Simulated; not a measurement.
# What PBE and PBE0 cost for C16H8

C16H8 has 24 atoms, and is taken here with a charge of −1 and with spin multiplicity 2. A run at the PBE0-D4/def2-SVP level (264 basis functions) took 15 s, on 4 threads of an Arm Neoverse V2.

Neighbour distances: C–C 1.23 to 1.41 Å, C–H 1.10 Å. Single points, computed with an electronic-structure code. Settings: def2-SVP (264 functions); unrestricted; no search from other starts. Hardware for each run: 4 threads of an Arm Neoverse V2.

| Method | Energy (hartree) | Wall time | Notes |
| --- | --- | --- | --- |
| PBE-D4 | −613.08518 | 8.0 s | started from an earlier run |
| PBE0-D4 | −613.10332 | 15 s |  |

No ratio is drawn from the two times, since the runs differ in settings. The highest filled level lies above zero in at least one run, where the extra charge is then held only by the finite basis.

The starting geometry is the same as above. Geometry optimisation, run with an electronic-structure code. Settings: def2-SVP (264 functions); unrestricted; no search from other starts. r²SCAN-D4 took 2.2 min on 4 threads of an Arm Neoverse V2. Result: energy −613.48614 hartree.

The PBE0-D4 run was launched with `dft run in.yaml --threads 4 --pin off --events-out ev --progress --plain --max-ram 6963MiB`.

Times are wall-clock times, each measured once on a shared host, where other jobs can slow it. The program was a development build of December 2026, and later builds may differ in speed. The results hold for the settings shown, and need not be converged.
